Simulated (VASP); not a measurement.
# LiN2F: results and run times by method

The system is a crystal of composition LiN2F. A run at the PBE0 level (8 atoms, 3×3×3 k mesh) took 14 min in VASP, with 1 MPI rank on an AMD EPYC 9R14 (Zen 4).

Cell: 8 atoms, space group I-42d, edges of 4.278, 4.278 and 4.497 Å, angles of 61.6°, 61.6° and 90°, 7.61 Å³ per atom. Single points with forces and stress, computed with VASP 6.6.1. Settings: no spin polarisation.

| Method | Basis | k mesh | Gap (eV) | Pressure (GPa) | Largest force (eV/Å) | Wall time | Hardware | Notes |
| --- | --- | --- | --- | --- | --- | --- | --- | --- |
| PBE | PAW (F, Li_sv, N), 750 eV | 9×9×9 | none | 81.3 | 5.225 | 3.2 min | 1 MPI rank, AMD EPYC (Zen 5) | also fields on a grid |
| PBE0 | PAW (F, Li_sv, N), 650 eV | 3×3×3 | 1.12 | 74.9 | 4.846 | 14 min | 1 MPI rank, AMD EPYC 9R14 (Zen 4) |  |

No ratio is drawn from the two times, since the runs differ in hardware and settings. The forces show that the atoms are well away from equilibrium. The time of PBE0 includes a first step with PBE, which took 18 s.

Each step of the PBE0 run was launched with `mpirun -np 1 vasp_std > vasp.out`.

Times are wall-clock times, each measured once on a host shared with other jobs, which makes it rough. Gaps are read on the k mesh, which can miss the band edges. Results belong to these settings; their convergence is not shown here.
